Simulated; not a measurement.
# How long does r²SCAN take for CSbSi2?

CSbSi2 has 4 atoms, and is taken here with a charge of −1 and with spin multiplicity 1. A run at the r²SCAN-D4/def2-SVPD level (100 basis functions) took 3.6 s, on 1 thread of an Arm Neoverse V1. Every run below took under ten seconds.

Neighbour distances: Si–Sb 2.44 to 2.94 Å, C–Sb 2.13 Å, Si–Si 2.26 Å, Si–C 1.83 Å. Single points, computed with an electronic-structure code. Each one ran with 1 thread of an Arm Neoverse V1.
- r²SCAN-D4 (def2-SVPD, 100 functions; no search from other starts; core potential): 3.6 s; energy −857.08913 hartree, HOMO–LUMO gap 1.22 eV
- HF (STO-3G, 50 functions): 0.97 s; energy −6859.65239 hartree

No cost ratio is given, since the runs differ in settings. The highest filled level lies above zero in at least one run, where the extra charge is then held only by the finite basis.

The r²SCAN-D4/def2-SVPD run was launched with `dft run input.yaml --threads 1 --pin off --max-ram 2610MiB --events-out events.jsonl --progress --plain --runs-dir runs`.

Each time is the wall time of a single run on a shared host, where other jobs can slow it. The times of the program are those of a development build of December 2026. Unless noted, its times include a search for a lower state from other starts. The results hold for the settings shown, and need not be converged.
